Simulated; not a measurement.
The cost of calculations on CH8Si2Sn

CH8Si2Sn (SMILES C[SiH2][Sn][SiH3]) has 12 atoms, and is taken here as neutral and with spin multiplicity 3, which need not be its ground state. A run at the PBE0/def2-TZVPD level (251 basis functions) took 13 s, on 2 threads of an Intel Xeon 6975P-C (Granite Rapids). Every run below took under a minute.

Neighbour distances: Sn–Si 2.65 Å, Si–C 1.89 Å, Si–H 1.50 to 1.51 Å, C–H 1.10 Å. Single point, computed with an electronic-structure code. Settings: def2-TZVPD (251 functions); unrestricted; core potential. PBE0 took 13 s on 2 threads of an Intel Xeon 6975P-C (Granite Rapids). Result: energy −835.89473 hartree.

Another geometry was used too. Neighbour distances: Sn–Si 2.61 to 2.62 Å, Si–C 1.91 Å, Si–H 1.47 to 1.48 Å, C–H 1.08 to 1.09 Å. Single point, run with an electronic-structure code. Settings: def2-SVP (116 functions); unrestricted; no search from other starts; core potential. r²SCAN-D4 took 2.2 s on 2 threads of an Intel Xeon 6975P-C (Granite Rapids). Result: energy −835.94014 hartree.

The PBE0/def2-TZVPD run was launched with:
    dft run input.yaml --threads 2 --pin off --max-ram 4350MiB --events-out events.jsonl --progress --plain --runs-dir runs

Times are wall-clock times, each measured once on a host shared with other jobs, which makes it rough. The program was a development build of December 2026, and later builds may differ in speed. Unless noted, its times include a search for a lower state from other starts. The results hold for the settings shown, and need not be converged.
